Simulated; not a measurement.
# W36N2 at 3 levels of theory: results, times and hardware

The system is a slab of composition W36N2. A run at the r²SCAN level (38 atoms, 4×4×1 k mesh) took 14 s, on one NVIDIA H100 GPU and 2 threads of an AMD EPYC 7R13 (Zen 3). Every run below took under a minute.

Cell: 38 atoms, edges of 9.480, 8.210 and 23.203 Å, angles of 90°, 90° and 54.7°. Single points with forces, run with an electronic-structure code. Settings: a 4×4×1 k mesh; no spin polarisation. Hardware for each run: one NVIDIA H100 GPU and 2 threads of an AMD EPYC 7R13 (Zen 3).
- PBE (plane waves to 420 eV with PAW): 14 s; no gap, largest force 0.714 eV/Å
- RPBE (plane waves to 420 eV with PAW): 15 s; no gap, largest force 0.720 eV/Å
- r²SCAN (plane waves to 500 eV with PAW): 14 s; no gap, largest force 0.767 eV/Å

No ratio to PBE is drawn for r²SCAN, since the runs differ in settings. The forces show that the atoms are well away from equilibrium.

Times are wall-clock times, each measured once on a shared host, where other jobs can slow it. Other jobs may have used the GPU too. The program was a development build of December 2026, and later builds may differ in speed. Results belong to these settings; their convergence is not shown here.
